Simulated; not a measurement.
# C2H4NaSn: results and run times by method

C2H4NaSn (SMILES [CH2][CH]1[Na-][SnH+]1) has 8 atoms, and is taken here as neutral and with spin multiplicity 2. A run at the r²SCAN-D4/def2-SVP level (89 basis functions) took 4.5 s, on 2 threads of an Arm Neoverse V1.

Neighbour distances include: Na–Sn 2.96 Å, Sn–C 2.22 Å, Na–C 2.92 Å, C–C 1.33 Å. Single points, run with an electronic-structure code. Settings: unrestricted. Each run used 2 threads of an Arm Neoverse V1.
- r²SCAN-D4 (def2-SVP, 89 functions; no search from other starts; core potential): 4.5 s; energy −455.04362 hartree
- HF (STO-3G, 50 functions): 1.3 s; energy −6200.17582 hartree

No cost ratio is given, since the runs differ in settings. ⟨S²⟩ of the unrestricted determinant reaches 1.02, against 0.75 for a pure spin state.

The r²SCAN-D4/def2-SVP run was launched with `dft run input.yaml --threads 2 --pin off --max-ram 4350MiB --events-out events.jsonl --progress --plain --runs-dir runs`.

Each time is the wall time of a single run on a host shared with other jobs, which makes it rough. The program was a development build of December 2026, and later builds may differ in speed. Unless noted, its times include a search for a lower state from other starts. The results hold for the settings shown, and need not be converged.
